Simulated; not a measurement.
Timings for Si5F3: PBE, CCSD(T) and more

Si5F3 has 8 atoms, and is taken here as neutral and with spin multiplicity 4, which need not be its ground state. A run at the CCSD(T)/def2-SVP level (132 basis functions) finished in 67 s, on 4 threads of an Arm Neoverse V2, building on an earlier run. Every run below took under five minutes.

Neighbour distances: Si–Si 2.39 to 2.46 Å, Si–F 1.63 to 1.65 Å. Single points, computed with an electronic-structure code. Settings: unrestricted; no search from other starts. Each one ran with 4 threads of an Arm Neoverse V2.

Method      Basis                      Energy (hartree)  Correlation energy (hartree)  Wall time  Notes
PBE-D4      def2-TZVP (278 functions)  −1746.24663       –                             7.5 s      started from an earlier run
B97M-V      def2-TZVP (278 functions)  −1746.75047       –                             36 s       started from an earlier run
r²SCAN-D4   def2-TZVP (278 functions)  −1746.98106       –                             22 s       started from an earlier run
HF          6-31G (92 functions)       −1742.66669       –                             1.9 s
B3LYP-D4    6-31G (92 functions)       −1746.83334       –                             3.7 s
PBE0-D4     def2-TZVP (278 functions)  −1746.35125       –                             25 s       started from an earlier run
r²SCAN0-D4  def2-TZVP (278 functions)  −1746.90970       –                             93 s       started from an earlier run
MP2         def2-TZVP (278 functions)  −1744.40568       −1.22017                      17 s       28 frozen orbitals; started from an earlier run
CCSD(T)     def2-SVP (132 functions)   −1743.30473       −1.02707                      67 s       28 frozen orbitals; started from an earlier run

With matching settings and hardware, B3LYP-D4/6-31G took about 2.0 times as long as HF/6-31G. No ratio to HF/6-31G is drawn for the other higher levels, since the runs differ in settings. ⟨S²⟩ of the unrestricted determinant reaches 4.03, against 3.75 for a pure spin state. The T1 diagnostic reaches 0.047, so coupled cluster is less dependable here than usual.

The CCSD(T)/def2-SVP run was launched with:
    dft run in.yaml --threads 4 --pin off --events-out ev --progress --plain --max-ram 4787MiB

Each time is the wall time of a single run on a host shared with other jobs, which makes it rough. The times of the program are those of a development build of December 2026. Results belong to these settings; their convergence is not shown here.
